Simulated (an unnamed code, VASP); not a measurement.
# CdIBr: PBEsol and r²SCAN

The system is a crystal of composition CdIBr. A relaxation of cell and atoms at the r²SCAN+rVV10 level (6 atoms, 4×4×4 k mesh) finished in 54 min in VASP, with 1 MPI rank on an Intel Xeon (Emerald Rapids).

Starting cell: 6 atoms, space group P4/nmm, edges of 5.506, 5.506 and 6.267 Å, angles of 90°, 31.67 Å³ per atom. Relaxation of cell and atoms, run with VASP 6.6.1. Settings: plane waves to 550 eV with PAW (Br, Cd, I); a 4×4×4 k mesh; no spin polarisation. r²SCAN+rVV10 took 54 min with 1 MPI rank on an Intel Xeon (Emerald Rapids). Result: relaxed volume 32.69 Å³/atom, gap 1.08 eV.

The time of r²SCAN+rVV10 includes a first relaxation with PBE, which took 11 min.

Starting cell: 6 atoms, space group P1, edges of 5.563, 5.446 and 5.963 Å, angles of 90.3°, 89.7° and 88.6°, 30.10 Å³ per atom. Relaxation of cell and atoms, run with the unnamed code. Settings: plane waves to 420 eV with PAW; a 4×4×4 k mesh; no spin polarisation; PBEsol. Result: relaxed volume 31.70 Å³/atom, gap 0.63 eV.

Each step of the r²SCAN+rVV10 run was launched with `mpirun -np 1 vasp_std > vasp.out`.

Each time is the wall time of a single run on a shared host, where other jobs can slow it. The unnamed code was a development build of December 2026. Gaps are read on the k mesh, which can miss the band edges. Results belong to these settings; their convergence is not shown here.
